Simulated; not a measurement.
# SiH5O2Br at 12 levels of theory: results, times and hardware

SiH5O2Br has 9 atoms, and is taken here as neutral and with spin multiplicity 1. A run at the CCSD(T)/def2-TZVPP level (222 basis functions) took 2.1 min, on 4 threads of an Arm Neoverse V2. Every run below took under five minutes.

Neighbour distances: Si–O 1.63 to 1.66 Å, Br–H 1.45 Å, Si–H 1.48 Å, O–H 0.96 Å. No bond of normal length joins SiH4O2 and HBr, which come within 1.89 Å. The geometry need not be a minimum. Single points, computed with an electronic-structure code. Each run used 4 threads of an Arm Neoverse V2.

| Method | Basis | Energy (hartree) | Correlation energy (hartree) | HOMO–LUMO gap (eV) | Wall time | Notes |
| --- | --- | --- | --- | --- | --- | --- |
| BLYP-D4 | def2-TZVPP (222 functions) | −3017.29107 | – | – | 1.5 s |  |
| PBE-D4 | def2-TZVPP (222 functions) | −3016.58625 | – | – | 1.5 s |  |
| B97M-V | def2-TZVPP (222 functions) | −3016.70180 | – | – | 7.0 s |  |
| r²SCAN-D4 | def2-TZVPP (222 functions) | −3017.17231 | – | – | 3.6 s |  |
| HF | STO-3G (42 functions) | −2980.86408 | – | – | 0.10 s |  |
| B3LYP-D4 | def2-TZVPP (222 functions) | −3017.35271 | – | – | 2.1 s |  |
| PBE0-D4 | def2-TZVPP (222 functions) | −3016.70606 | – | 8.62 | 2.5 s |  |
| ωB97M-V | def2-TZVPP (222 functions) | −3017.06813 | – | – | 7.5 s |  |
| B2PLYP | def2-TZVPP (222 functions) | −3016.68701 | – | – | 4.4 s | 16 frozen orbitals |
| MP2 | def2-QZVPP (423 functions) | −3015.51661 | −1.27519 | – | 17 s | 16 frozen orbitals |
| RPA@PBE | def2-TZVPP (222 functions) | −3015.53889 | −1.42096 | – | 3.8 s | 16 frozen orbitals |
| CCSD(T) | def2-TZVPP (222 functions) | −3015.13921 | −0.96435 | – | 2.1 min | 16 frozen orbitals |

On like hardware and at like settings, B2PLYP/def2-TZVPP took about 2.9 times as long as PBE-D4/def2-TZVPP, RPA@PBE/def2-TZVPP about 2.5 times and CCSD(T)/def2-TZVPP about 85 times. No ratio to PBE-D4/def2-TZVPP is drawn for MP2/def2-QZVPP, since the runs differ in settings.

The CCSD(T)/def2-TZVPP run was launched with `dft run in.yaml --threads 4 --pin off --events-out ev --progress --plain --max-ram 9574MiB`.

Each time is the wall time of a single run on a shared host, where other jobs can slow it. The program was a development build of December 2026, and later builds may differ in speed. Unless noted, its times include a search for a lower state from other starts. The results hold for the settings shown, and need not be converged.
